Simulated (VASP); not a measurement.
# Timings for NpC: PBE and HSE06

The system is a crystal of composition NpC. A run at the HSE06 level (2 atoms, 6×6×6 k mesh) took 82 min in VASP, with 4 MPI ranks on an Intel Xeon Platinum 8375C (Ice Lake).

Cell: 2 atoms, space group F-43m, edges of 3.794 Å, angles of 60°, 19.31 Å³ per atom. Single points with populations, run with VASP 6.6.1. Settings: a 6×6×6 k mesh; spin-polarised.
- PBE+U (plane waves to 800 eV with PAW (C, Np); U = 4 eV on Np): 69 s with 1 MPI rank on an AMD EPYC 9R14 (Zen 4); no gap, pressure 7.1 GPa, net moment 3.17 μB
- HSE06 (plane waves to 520 eV with PAW (C, Np); also fields on a grid): 82 min with 4 MPI ranks on an Intel Xeon Platinum 8375C (Ice Lake); no gap, pressure 0.7 GPa, net moment 3.00 μB

No cost ratio is given, since the runs differ in hardware and settings. The time of HSE06 includes a first step with PBE, which took 40 s.

Each step of the HSE06 run was launched with `mpirun -np 4 vasp_std > vasp.out`.

Each time is the wall time of a single run on a host shared with other jobs, which makes it rough. Some runs may not have reached the lowest state. Results belong to these settings; their convergence is not shown here.
